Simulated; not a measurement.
# VMo2S4: results and run times by method

The system is a crystal of composition VMo2S4. A run at the r²SCAN+U level (7 atoms, 6×6×4 k mesh) finished in 30 s, on 8 threads of an Arm Neoverse V1. Every run below took under five minutes.

Cell: 7 atoms, space group C2/m, edges of 6.614, 6.614 and 5.949 Å, angles of 113.9°, 113.9° and 28.3°, 16.03 Å³ per atom. Single points with forces, stress and populations, run with an electronic-structure code. Settings: a 6×6×4 k mesh; spin-polarised.

| Method | Basis | Gap (eV) | Pressure (GPa) | Largest force (eV/Å) | Net moment (μB) | Wall time | Hardware | Notes |
| --- | --- | --- | --- | --- | --- | --- | --- | --- |
| PBE | PAW, 420 eV | none | 1.1 | 0.503 | 1.98 | 74 s | 1 thread, Arm Neoverse V1 |  |
| r²SCAN+U | PAW, 500 eV | none | 3.8 | 0.962 | 3.13 | 30 s | 8 threads, Arm Neoverse V1 | U = 1 eV on V, 1 eV on Mo |

No cost ratio is given, since the runs differ in hardware and settings. The forces show that the atoms are well away from equilibrium.

The r²SCAN+U run was launched with `dft run input.yaml --threads 8 --pin off --max-ram 12288MiB --backend cpu --events-out ev --progress --plain --runs-dir out`.

Each time is the wall time of a single run on a host shared with other jobs, which makes it rough. The program was a development build of December 2026, and later builds may differ in speed. Results belong to these settings; their convergence is not shown here.
